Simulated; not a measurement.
# How long does r²SCAN take for Si2HClF2?

Si2HClF2 (SMILES Cl.F[Si]#[Si]F) has 6 atoms, and is taken here as neutral and with spin multiplicity 1. A run at the r²SCAN-D4/def2-SVP level (87 basis functions) finished in 5.4 s, on 1 thread of an AMD EPYC (Zen 3). Every run below took under ten seconds.

Neighbour distances: Si–Si 2.30 Å, Si–F 1.67 to 1.70 Å, Cl–H 1.28 Å. No bond of normal length joins HCl and Si2F2, which come within 1.93 Å. Single points, run with an electronic-structure code. Hardware for each run: 1 thread of an AMD EPYC (Zen 3).

| Method | Basis | Energy (hartree) | HOMO–LUMO gap (eV) | Wall time | Notes |
| --- | --- | --- | --- | --- | --- |
| r²SCAN-D4 | def2-SVP (87 functions) | −1238.79485 | 0.12 | 5.4 s | no search from other starts |
| HF | STO-3G (38 functions) | −1222.33123 | – | 1.3 s |  |

No cost ratio is given, since the runs differ in settings.

The r²SCAN-D4/def2-SVP run was launched with `dft run input.yaml --threads 1 --pin off --max-ram 2610MiB --events-out events.jsonl --progress --plain --runs-dir runs`.

Times are wall-clock times, each measured once on a shared host, where other jobs can slow it. The times of the program are those of a development build of December 2026. Unless noted, its times include a search for a lower state from other starts. Results belong to these settings; their convergence is not shown here.
